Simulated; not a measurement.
C2H3N2: results and run times by method

C2H3N2 (SMILES C=N.[C-]#N) has 7 atoms, and is taken here with a charge of −1 and with spin multiplicity 1. A run at the RPA@PBE/def2-TZVPD level (175 basis functions) needed 12 s, on 1 thread of an Intel Xeon at 2.7 GHz.

Neighbour distances: C–N 1.17 to 1.26 Å, N–H 1.02 Å, C–H 1.09 to 1.10 Å. No bond of normal length joins CH3N and CN, which come within 2.51 Å. Single points, run with an electronic-structure code. Settings: def2-TZVPD (175 functions). Each one ran with 1 thread of an Intel Xeon at 2.7 GHz.

Method         Energy (hartree)  Correlation energy (hartree)  Wall time  Notes
PBE-D4         −187.34002        –                             3.9 s
RPBE-D4        −187.59603        –                             3.3 s
B97M-V         −187.54889        –                             13 s
r²SCAN-D3(BJ)  −187.45526        –                             7.2 s
HF             −186.42461        –                             1.9 s
LC-ωPBE        −187.43136        –                             4.2 s
ωB97M-V        −187.50671        –                             15 s
RPA@PBE        −187.50952        −1.12307                      12 s       4 frozen orbitals

With matching settings and hardware, r²SCAN-D3(BJ) took about 1.8 times as long as PBE-D4, LC-ωPBE about 1.1 times and RPA@PBE about 3.1 times. No ratio to PBE-D4 is drawn for ωB97M-V, since the runs differ in settings.

The RPA@PBE run was launched with:
    dft run job.yaml --threads 1 --pin off --max-ram 2610MiB --events-out events.jsonl --progress --plain --runs-dir runs

Times are wall-clock times, each measured once on a shared host, where other jobs can slow it. The times of the program are those of a development build of December 2026. Unless noted, its times include a search for a lower state from other starts. The results hold for the settings shown, and need not be converged.
